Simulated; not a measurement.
# The cost of calculations on CH5FN2S2

CH5FN2S2 has 11 atoms, and is taken here with a charge of +1 and with spin multiplicity 2. A run at the B3LYP5/def2-mTZVP level (135 basis functions) needed 10 s, on 4 threads of an Intel Xeon 6975P-C (Granite Rapids).

Neighbour distances include: S–S 2.03 Å, C–S 1.87 Å, C–F 1.39 Å, C–N 1.40 to 1.41 Å. Single point, run with an electronic-structure code. Settings: def2-mTZVP (135 functions); restricted open-shell. B3LYP5 took 10 s on 4 threads of an Intel Xeon 6975P-C (Granite Rapids). Result: energy −1046.40503 hartree.

Another geometry was used too. Neighbour distances include: S–S 1.95 Å, C–S 1.79 Å, C–F 1.34 Å, C–N 1.35 Å. The geometry need not be a minimum. Single point, computed with an electronic-structure code. Settings: aug-cc-pVTZ (399 functions); restricted open-shell. HF took 64 s on 4 threads of an Intel Xeon 6975P-C (Granite Rapids). Result: energy −1043.98298 hartree.

The B3LYP5/def2-mTZVP run was launched with `dft run in.yaml --threads 4 --pin off --events-out ev --progress --plain --max-ram 10444MiB`.

Each time is the wall time of a single run on a host shared with other jobs, which makes it rough. The program was a development build of December 2026, and later builds may differ in speed. Unless noted, its times include a search for a lower state from other starts. Results belong to these settings; their convergence is not shown here.
